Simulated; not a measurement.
# What PBE and RPA@PBE cost for C3H15GdSi3

C3H15GdSi3 has 22 atoms, and is taken here as neutral and with spin multiplicity 8, which need not be its ground state. A run at the RPA@PBE/def2-SVP level (249 basis functions) took 11 s, on 6 threads of an Intel Xeon 6975P-C (Granite Rapids), building on an earlier run. Every run below took under a minute.

Neighbour distances include: Gd–Si 3.07 to 3.55 Å, Gd–C 2.36 to 2.39 Å, Si–C 1.83 to 1.86 Å, Gd–H 2.45 to 2.46 Å. Single points, computed with an electronic-structure code. Settings: unrestricted; core potential. Hardware for each run: 6 threads of an Intel Xeon 6975P-C (Granite Rapids).

| Method | Basis | Energy (hartree) | Correlation energy (hartree) | Dipole (D) | Wall time | Notes |
| --- | --- | --- | --- | --- | --- | --- |
| PBE-D4 | def2-SVP (249 functions) | −1756.42608 | – | – | 3.9 s | no search from other starts; started from an earlier run |
| r²SCAN-D4 | def2-TZVP (387 functions) | −1757.24162 | – | 2.60 | 13 s | no search from other starts; started from an earlier run; also forces |
| HSE06-D3(BJ)-ATM | def2-mTZVP (237 functions) | −1756.83179 | – | – | 6.5 s |  |
| PBE0-D4 | def2-SVP (249 functions) | −1756.46181 | – | – | 7.0 s | no search from other starts; started from an earlier run |
| MP2 | def2-SVP (249 functions) | −1753.81942 | −1.62368 | – | 6.5 s | 22 frozen orbitals; no search from other starts; started from an earlier run |
| RPA@PBE | def2-SVP (249 functions) | −1754.60399 | −2.53947 | – | 11 s | 22 frozen orbitals; no search from other starts; started from an earlier run |

No ratio to PBE-D4/def2-SVP is drawn for the higher levels, because of different settings or a start from an earlier run.

The RPA@PBE/def2-SVP run was launched with `dft run in.yaml --threads 6 --pin off --events-out ev --progress --plain --max-ram 7833MiB`.

Each time is the wall time of a single run on a shared host, where other jobs can slow it. The program was a development build of December 2026, and later builds may differ in speed. Unless noted, its times include a search for a lower state from other starts. Results belong to these settings; their convergence is not shown here.
